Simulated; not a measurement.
How long does CCSD(T) take for AlSiPH6?

AlSiPH6 (SMILES [SiH2][AlH][PH3+]) has 9 atoms, and is taken here with a charge of +1 and with spin multiplicity 2. A run at the CCSD(T)/def2-SVP level (84 basis functions) finished in 4.5 s, on 2 threads of an Intel Xeon Platinum 8259CL (Cascade Lake). Every run below took under ten seconds.

Neighbour distances include: Al–P 2.47 Å, Al–Si 2.34 Å, P–H 1.41 to 1.42 Å, Si–H 1.48 to 1.49 Å. Single points, run with an electronic-structure code. Settings: unrestricted. Hardware for each run: 2 threads of an Intel Xeon Platinum 8259CL (Cascade Lake).

Method   Basis                       Energy (hartree)  Correlation energy (hartree)  Wall time  Notes
PBE0     def2-TZVPD (183 functions)  −876.23274        –                             7.5 s      also forces
MP2      def2-TZVPP (210 functions)  −875.17567        −0.33034                      5.1 s      15 frozen orbitals
CCSD(T)  def2-SVP (84 functions)     −874.86963        −0.33296                      4.5 s      15 frozen orbitals

No ratio to PBE0/def2-TZVPD is drawn for MP2/def2-TZVPP or CCSD(T)/def2-SVP, since the runs differ in settings.

Another geometry was used too. Neighbour distances include: Al–P 2.53 Å, Al–Si 2.39 Å, P–H 1.39 Å, Si–H 1.48 to 1.49 Å. Single point, run with an electronic-structure code. Settings: def2-SVP (84 functions); unrestricted; no search from other starts. r²SCAN-D4 took 3.3 s on 2 threads of an Intel Xeon Platinum 8259CL (Cascade Lake). Result: energy −876.19067 hartree.

The CCSD(T)/def2-SVP run was launched with:
    dft run input.yaml --threads 2 --pin off --max-ram 4350MiB --events-out events.jsonl --progress --plain --runs-dir runs

Times are wall-clock times, each measured once on a host shared with other jobs, which makes it rough. The times of the program are those of a development build of December 2026. Unless noted, its times include a search for a lower state from other starts. The results hold for the settings shown, and need not be converged.
